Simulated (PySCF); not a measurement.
# Timings for C5H11ClSi: BP86, PBE0 and more

C5H11ClSi (SMILES Cl[SiH]1CCCCC1) has 18 atoms, and is taken here as neutral and with spin multiplicity 1. An NMR calculation at the PBE0/pcSseg-1 level (188 basis functions) finished in 28 s in PySCF, on 1 thread of an Arm Neoverse V1. Every run below took under a minute.

Neighbour distances include: Si–Cl 2.03 Å, Si–C 1.90 to 1.91 Å, C–C 1.53 Å, Si–H 1.47 Å. Single points, run with PySCF 2.14.0 (with in-house routines). Settings: pcSseg-1 (188 functions); density fitting. Each one ran with 1 thread of an Intel Xeon 6975P-C (Granite Rapids).
- BP86: 18 s; energy −946.92307 hartree, HOMO–LUMO gap 6.41 eV, dipole 2.11 D
- HF: 2.8 s; energy −944.16016 hartree, HOMO–LUMO gap 14.70 eV, dipole 2.25 D

No ratio is drawn from the two times, because of a very short run.

Another geometry was used too. Neighbour distances include: Si–Cl 2.09 Å, Si–C 1.87 Å, C–C 1.53 Å, Si–H 1.49 Å. NMR calculation, computed with PySCF 2.14.0 (with in-house routines). Settings: pcSseg-1 (188 functions); density fitting. PBE0 took 28 s on 1 thread of an Arm Neoverse V1. Result: mean C shielding 161.9 ppm, mean H shielding 29.66 ppm, HOMO–LUMO gap 8.74 eV.

Times are wall-clock times, each measured once on a host shared with other jobs, which makes it rough. Results belong to these settings; their convergence is not shown here.
